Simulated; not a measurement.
Timings for GeHS: PBE, CCSD(T) and more

GeHS has 3 atoms, and is taken here as neutral and with spin multiplicity 2. A run at the CCSD(T)/def2-QZVPP level (189 basis functions) took 7.3 min, on 1 thread of an Arm Neoverse V2.

Neighbour distances: Ge–S 2.21 Å, S–H 1.35 Å. Single points, computed with an electronic-structure code.

Method   Basis                       Energy (hartree)  Correlation energy (hartree)  Wall time  Hardware                                            Notes
BLYP     def2-QZVPP (189 functions)  −2475.92652       –                             11 s       1 thread, Arm Neoverse V2                           unrestricted
PBE      def2-QZVPP (189 functions)  −2475.37672       –                             11 s       1 thread, Arm Neoverse V2                           unrestricted
B97M-V   def2-QZVPP (189 functions)  −2475.35795       –                             43 s       1 thread, Arm Neoverse V2                           unrestricted
r²SCAN   def2-QZVPP (189 functions)  −2475.81798       –                             27 s       1 thread, Arm Neoverse V2                           unrestricted
HF       def2-QZVPP (189 functions)  −2473.55016       –                             25 s       1 thread, Arm Neoverse V2                           unrestricted
B3LYP    def2-QZVPP (189 functions)  −2475.92540       –                             9.5 s      1 thread, Arm Neoverse V2                           unrestricted
PBE0     def2-QZVPP (189 functions)  −2475.45451       –                             9.5 s      1 thread, Arm Neoverse V2                           unrestricted
ωB97M-V  def2-QZVPP (189 functions)  −2475.71652       –                             57 s       1 thread, Arm Neoverse V2                           unrestricted
B2PLYP   def2-QZVPP (189 functions)  −2475.32133       –                             19 s       1 thread, Arm Neoverse V2                           19 frozen orbitals; unrestricted
CCSD(T)  def2-TZVPP (104 functions)  −2473.78953       −0.29686                      5.5 s      1 × NVIDIA H100 + 2 threads, AMD EPYC 7R13 (Zen 3)  19 frozen orbitals; restricted open-shell
CCSD(T)  def2-QZVPP (189 functions)  −2473.86260       −0.31674                      7.3 min    1 thread, Arm Neoverse V2                           19 frozen orbitals; restricted open-shell

No ratio to PBE/def2-QZVPP is drawn for the higher levels, because of different hardware or settings or searches for a lower state.

The CCSD(T)/def2-QZVPP run was launched with:
    dft run in.yaml --threads 1 --pin off --events-out ev --progress --plain --max-ram 2393MiB

Each time is the wall time of a single run on a shared host, where other jobs can slow it. Other jobs may have used the GPU too. The times of the program are those of a development build of December 2026. Unless noted, its times include a search for a lower state from other starts. The results hold for the settings shown, and need not be converged.
